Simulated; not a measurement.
# How long does r²SCAN take for CaO2?

The system is a crystal of composition CaO2. A relaxation of cell and atoms at the r²SCAN level (6 atoms, 4×4×6 k mesh) took 99 s, on 1 thread of a virtual AMD Turin (Zen 5).

Starting cell: 6 atoms, space group P4_2/mnm, edges of 5.162, 5.162 and 3.472 Å, angles of 90°, 15.42 Å³ per atom. Relaxation of cell and atoms, run with an electronic-structure code. Further output: populations. Settings: plane waves to 500 eV with PAW; a 4×4×6 k mesh; spin-polarised. r²SCAN took 99 s on 1 thread of a virtual AMD Turin (Zen 5). Result: relaxed volume 18.26 Å³/atom, gap 0.09 eV, net moment 4.00 μB.

Starting cell: 6 atoms, space group P4_2/mnm, edges of 5.236, 5.236 and 3.512 Å, angles of 90°, 16.05 Å³ per atom. Relaxation of cell and atoms, run with an electronic-structure code. Further output: populations. Settings: plane waves to 420 eV with PAW; an 8×8×10 k mesh; spin-polarised. PBE took 4.5 min on 1 thread of an Intel Xeon Platinum 8259CL (Cascade Lake). Result: relaxed volume 17.83 Å³/atom, no gap, net moment 4.00 μB.

The r²SCAN run was launched with `dft run input.yaml --threads 1 --pin off --max-ram 2560MiB --backend cpu --events-out ev --progress --plain --runs-dir out`.

Times are wall-clock times, each measured once on a host shared with other jobs, which makes it rough. The program was a development build of December 2026, and later builds may differ in speed. With spin, its times can include a search for a lower state. Gaps are read on the k mesh, which can miss the band edges. Some runs may not have reached the lowest state. The results hold for the settings shown, and need not be converged.
